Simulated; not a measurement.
# C2H10AlN: results and run times by method

C2H10AlN (SMILES [CH3][AlH-]([CH3])[NH3+]) has 14 atoms, and is taken here as neutral and with spin multiplicity 1. A run at the CCSD(T)/def2-TZVPP level (275 basis functions) needed 1.9 min, on 4 threads of an Arm Neoverse V2. Every run below took under five minutes.

Neighbour distances include: Al–N 2.07 Å, Al–C 1.98 Å, Al–H 1.61 Å, N–H 1.01 Å. Single points, computed with an electronic-structure code. Each run used 4 threads of an Arm Neoverse V2.

| Method | Basis | Energy (hartree) | Correlation energy (hartree) | HOMO–LUMO gap (eV) | Dipole (D) | Wall time | Notes |
| --- | --- | --- | --- | --- | --- | --- | --- |
| LDA | def2-TZVPP (275 functions) | −377.19483 | – | 4.73 | – | 1.1 s |  |
| revPBE-D4 | def2-TZVPP (275 functions) | −379.44000 | – | 4.70 | – | 1.6 s |  |
| B97M-V | def2-TZVPP (275 functions) | −379.45483 | – | 5.23 | – | 7.0 s |  |
| r²SCAN-D4 | def2-TZVPP (275 functions) | −379.40535 | – | 5.70 | 5.09 | 3.6 s | also forces |
| HSE06-D4 | def2-TZVPP (275 functions) | −379.22134 | – | 6.02 | – | 2.5 s |  |
| PBE0-D4 | def2-TZVPP (275 functions) | −379.23680 | – | 6.79 | – | 2.2 s |  |
| ωB97X-V | def2-TZVPP (275 functions) | −379.43451 | – | 11.05 | – | 6.5 s |  |
| B2PLYP | def2-TZVPP (275 functions) | −379.26931 | – | – | – | 4.2 s | 8 frozen orbitals |
| MP2 | def2-QZVPP (541 functions) | −378.77303 | −0.73345 | – | – | 19 s | 8 frozen orbitals |
| RPA@PBE | def2-TZVPP (275 functions) | −379.17797 | −1.19292 | – | – | 5.0 s | 8 frozen orbitals |
| CCSD(T) | def2-TZVPP (275 functions) | −378.79288 | −0.76738 | – | – | 1.9 min | 8 frozen orbitals |

With matching settings and hardware, B2PLYP/def2-TZVPP took about 4.0 times as long as LDA/def2-TZVPP, RPA@PBE/def2-TZVPP about 4.7 times and CCSD(T)/def2-TZVPP about 110 times. No ratio to LDA/def2-TZVPP is drawn for r²SCAN-D4/def2-TZVPP or MP2/def2-QZVPP, since the runs differ in settings.

The CCSD(T)/def2-TZVPP run was launched with `dft run in.yaml --threads 4 --pin off --events-out ev --progress --plain --max-ram 10444MiB`.

Times are wall-clock times, each measured once on a host shared with other jobs, which makes it rough. The times of the program are those of a development build of December 2026. Unless noted, its times include a search for a lower state from other starts. The results hold for the settings shown, and need not be converged.
